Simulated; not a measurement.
# C2H6BClO at 2 levels of theory: results, times and hardware

C2H6BClO has 11 atoms, and is taken here with a charge of +1 and with spin multiplicity 2. A run at the B2GP-PLYP/def2-mTZVP level (121 basis functions) took 7.5 s, on 4 threads of an AMD EPYC 7B13 (Zen 3). Every run below took under ten seconds.

Neighbour distances include: B–Cl 1.80 Å, B–O 1.35 Å, C–C 1.55 Å, B–C 1.58 Å. Single point, run with an electronic-structure code. Settings: STO-3G (35 functions); unrestricted. CCSD(T) (9 frozen orbitals) took 3.6 s on 1 thread of an Arm Neoverse V1. Result: energy −631.14704 hartree, correlation energy −0.26644 hartree.

The T1 diagnostic reaches 0.056, so coupled cluster is less dependable here than usual.

Another geometry was used too. Neighbour distances include: B–Cl 1.77 Å, B–O 1.35 Å, C–C 1.52 Å, B–C 1.57 Å. Single point, computed with an electronic-structure code. Settings: def2-mTZVP (121 functions); unrestricted. B2GP-PLYP (9 frozen orbitals) took 7.5 s on 4 threads of an AMD EPYC 7B13 (Zen 3). Result: energy −639.42670 hartree.

The B2GP-PLYP/def2-mTZVP run was launched with `dft run in.yaml --threads 4 --pin off --events-out ev --progress --plain --max-ram 10444MiB`.

Each time is the wall time of a single run on a host shared with other jobs, which makes it rough. The times of the program are those of a development build of December 2026. Unless noted, its times include a search for a lower state from other starts. Results belong to these settings; their convergence is not shown here.
